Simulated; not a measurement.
# CBGe: results and run times by method

CBGe has 3 atoms, and is taken here as neutral and with spin multiplicity 6, which need not be its ground state. A run at the CCSDT(Q)/cc-pVTZ level (103 basis functions) finished in 59 s, on one NVIDIA H100 GPU and 2 threads of an AMD EPYC 7R13 (Zen 3). Every run below took under a minute.

Neighbour distances: Ge–C 1.91 Å, B–Ge 1.96 Å. Single points, computed with an electronic-structure code.

| Method | Basis | Energy (hartree) | Correlation energy (hartree) | Wall time | Hardware | Notes |
| --- | --- | --- | --- | --- | --- | --- |
| PBE | cc-pVTZ (103 functions) | −2139.22562 | – | 10 s | 1 × NVIDIA H100 + 2 threads, AMD EPYC 7R13 (Zen 3) | unrestricted |
| r²SCAN | cc-pVTZ (103 functions) | −2139.59156 | – | 10 s | 1 × NVIDIA H100 + 2 threads, AMD EPYC 7R13 (Zen 3) | unrestricted |
| HF | cc-pVTZ (103 functions) | −2137.68401 | – | 15 s | 1 thread, AMD EPYC 7R13 (Zen 3) | unrestricted |
| B3LYP | cc-pVTZ (103 functions) | −2139.67549 | – | 4.9 s | 1 × NVIDIA H100 + 2 threads, AMD EPYC 7R13 (Zen 3) | unrestricted |
| PBE0 | cc-pVTZ (103 functions) | −2139.28438 | – | 3.0 s | 1 × NVIDIA H100 + 2 threads, AMD EPYC 7R13 (Zen 3) | unrestricted |
| ωB97M-V | cc-pVTZ (103 functions) | −2139.48523 | – | 6.0 s | 1 × NVIDIA H100 + 2 threads, AMD EPYC 7R13 (Zen 3) | unrestricted |
| B2PLYP | cc-pVTZ (103 functions) | −2139.15345 | – | 4.8 s | 1 × NVIDIA H100 + 2 threads, AMD EPYC 7R13 (Zen 3) | 16 frozen orbitals; unrestricted |
| MP2 | cc-pVDZ (55 functions) | −2137.78420 | −0.18183 | 3.0 s | 1 thread, Arm Neoverse V1 | 11 frozen orbitals; unrestricted |
| RPA@PBE | cc-pVTZ (103 functions) | −2138.09259 | −0.46369 | 6.0 s | 1 × NVIDIA H100 + 2 threads, AMD EPYC 7R13 (Zen 3) | 16 frozen orbitals; unrestricted |
| SC-NEVPT2(11,11) | cc-pVDZ (55 functions) | −2137.78287 | – | 20 s | 1 thread, Arm Neoverse V1 | frozen core; restricted open-shell |
| CCSD(T) | cc-pVTZ (103 functions) | −2137.94487 | −0.26083 | 14 s | 1 × NVIDIA H100 + 2 threads, AMD EPYC 7R13 (Zen 3) | 16 frozen orbitals; unrestricted |
| CCSDT(Q) | cc-pVTZ (103 functions) | −2137.94911 | −0.26507 | 59 s | 1 × NVIDIA H100 + 2 threads, AMD EPYC 7R13 (Zen 3) | 16 frozen orbitals; unrestricted |

No ratio to PBE/cc-pVTZ is drawn for the higher levels, because of different hardware or settings or searches for a lower state. CCSDT(Q)/cc-pVTZ lies 4.24 millihartree below CCSD(T)/cc-pVTZ. The T1 diagnostic reaches 0.065, so coupled cluster is less dependable here than usual.

The CCSDT(Q)/cc-pVTZ run was launched with `dft run in.yaml --threads 2 --pin off --events-out ev --progress --plain --max-ram 24576MiB --backend cuda --devices 0, --max-vram 18GiB`.

Times are wall-clock times, each measured once on a host shared with other jobs, which makes it rough. Other jobs may have used the GPU too. The program was a development build of December 2026, and later builds may differ in speed. Unless noted, its times include a search for a lower state from other starts. The results hold for the settings shown, and need not be converged.
